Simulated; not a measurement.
# LiF2: results and run times by method

LiF2 has 3 atoms, and is taken here with a charge of +1 and with spin multiplicity 1. A run at the CCSD(T)/def2-TZVPPD level (102 basis functions) took 0.95 s, on 2 threads of an AMD EPYC 9R45 (Zen 5). Every run below took under ten seconds.

Neighbour distances: F–F 1.38 Å, Li–F 2.01 Å. Single points, computed with an electronic-structure code. Each one ran with 2 threads of an AMD EPYC 9R45 (Zen 5).

| Method | Basis | Energy (hartree) | Correlation energy (hartree) | Wall time | Notes |
| --- | --- | --- | --- | --- | --- |
| BLYP-D4 | def2-TZVPPD (102 functions) | −206.89188 | – | 0.30 s |  |
| PBE-D4 | def2-TZVPPD (102 functions) | −206.69213 | – | 0.25 s |  |
| B97M-V | def2-TZVPPD (102 functions) | −206.84769 | – | 0.70 s |  |
| r²SCAN-D4 | def2-TZVPPD (102 functions) | −206.80932 | – | 0.50 s |  |
| HF | STO-3G (15 functions) | −203.16173 | – | 0.05 s |  |
| B3LYP-D4 | def2-TZVPPD (102 functions) | −206.89842 | – | 0.30 s |  |
| HSE06-D4 | def2-TZVPPD (102 functions) | −206.67467 | – | 0.35 s |  |
| ωB97M-V | def2-TZVPPD (102 functions) | −206.83896 | – | 0.85 s |  |
| B2PLYP | def2-TZVPPD (102 functions) | −206.78404 | – | 0.50 s | 2 frozen orbitals |
| MP2 | def2-QZVPPD (167 functions) | −206.61667 | −0.59391 | 0.70 s | 2 frozen orbitals |
| CCSD(T) | def2-TZVPPD (102 functions) | −206.58992 | −0.57537 | 0.95 s | 2 frozen orbitals |

No ratio to PBE-D4/def2-TZVPPD is drawn for the higher levels, because of different settings or a very short run.

The CCSD(T)/def2-TZVPPD run was launched with `dft run in.yaml --threads 2 --pin off --events-out ev --progress --plain --max-ram 5222MiB`.

Each time is the wall time of a single run on a host shared with other jobs, which makes it rough. The times of the program are those of a development build of December 2026. Unless noted, its times include a search for a lower state from other starts. Results belong to these settings; their convergence is not shown here.
